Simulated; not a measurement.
# C5H10O2: results and run times by method

C5H10O2 has 17 atoms, and is taken here with a charge of +1 and with spin multiplicity 2. A run at the CCSD(T)/def2-TZVPP level (357 basis functions) finished in 92 s, on one NVIDIA H100 GPU and 2 threads of an AMD EPYC 7R13 (Zen 3). Every run below took under five minutes.

Neighbour distances: C–O 1.20 to 1.44 Å, C–C 1.50 to 1.51 Å, C–H 1.09 Å. Single points, run with an electronic-structure code. Settings: unrestricted. Each one ran with one NVIDIA H100 GPU and 2 threads of an AMD EPYC 7R13 (Zen 3).

| Method | Basis | Energy (hartree) | Correlation energy (hartree) | Wall time | Notes |
| --- | --- | --- | --- | --- | --- |
| PBE-D4 | def2-TZVPP (357 functions) | −346.39134 | – | 7.5 s |  |
| r²SCAN-D4 | def2-TZVPP (357 functions) | −346.61454 | – | 11 s |  |
| B3LYP-D4 | def2-TZVPP (357 functions) | −346.82189 | – | 5.5 s |  |
| PBE0-D4 | def2-TZVPP (357 functions) | −346.40444 | – | 7.5 s |  |
| ωB97M-V | def2-TZVPP (357 functions) | −346.64275 | – | 9.0 s |  |
| B2PLYP | def2-TZVPP (357 functions) | −346.50744 | – | 5.5 s | 7 frozen orbitals |
| MP2 | def2-QZVPP (699 functions) | −346.08283 | −1.33691 | 15 s | 7 frozen orbitals |
| CCSD(T) | def2-TZVPP (357 functions) | −346.09854 | −1.36867 | 92 s | 7 frozen orbitals |

No ratio to PBE-D4/def2-TZVPP is drawn for the higher levels, because of different settings or searches for a lower state.

The CCSD(T)/def2-TZVPP run was launched with `dft run in.yaml --threads 2 --pin off --events-out ev --progress --plain --max-ram 20480MiB --backend cuda --devices 0, --max-vram 18GiB`.

Each time is the wall time of a single run on a host shared with other jobs, which makes it rough. Other jobs may have used the GPU too. The program was a development build of December 2026, and later builds may differ in speed. Unless noted, its times include a search for a lower state from other starts. Results belong to these settings; their convergence is not shown here.
